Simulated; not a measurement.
How long does B3LYP take for AlBH6O2?

AlBH6O2 has 10 atoms, and is taken here as neutral and with spin multiplicity 1. A geometry optimisation at the B3LYP/6-31G* level (76 basis functions) took 45 s, on 1 thread of an AMD EPYC 9R45 (Zen 5). Every run below took under a minute.

Neighbour distances at the start include: Al–O 1.71 Å, B–O 1.38 Å, Al–H 1.58 to 1.59 Å, O–H 0.97 to 0.99 Å. No bond of normal length joins AlBH4O and H2O, which come within 2.21 Å. Geometry optimisation, computed with an electronic-structure code. Settings: 6-31G* (76 functions). B3LYP took 45 s on 1 thread of an AMD EPYC 9R45 (Zen 5). Result: energy −421.40301 hartree, dipole 3.15 D.

Neighbour distances at the start include: Al–O 1.73 Å, B–O 1.39 Å, Al–H 1.60 Å, O–H 0.98 to 0.99 Å. No bond of normal length joins AlBH4O and H2O, which come within 2.21 Å. Geometry optimisation, run with an electronic-structure code. Settings: 6-31G* (76 functions). PBE-D4 took 39 s on 1 thread of an Arm Neoverse V2. Result: energy −421.01786 hartree, dipole 3.20 D.

The B3LYP run was launched with:
    dft run input.yaml --threads 1 --pin off --max-ram 2048MiB --backend cpu --events-out ev --progress --plain --runs-dir out

Each time is the wall time of a single run on a host shared with other jobs, which makes it rough. The program was a development build of December 2026, and later builds may differ in speed. Unless noted, its times include a search for a lower state from other starts. The results hold for the settings shown, and need not be converged.
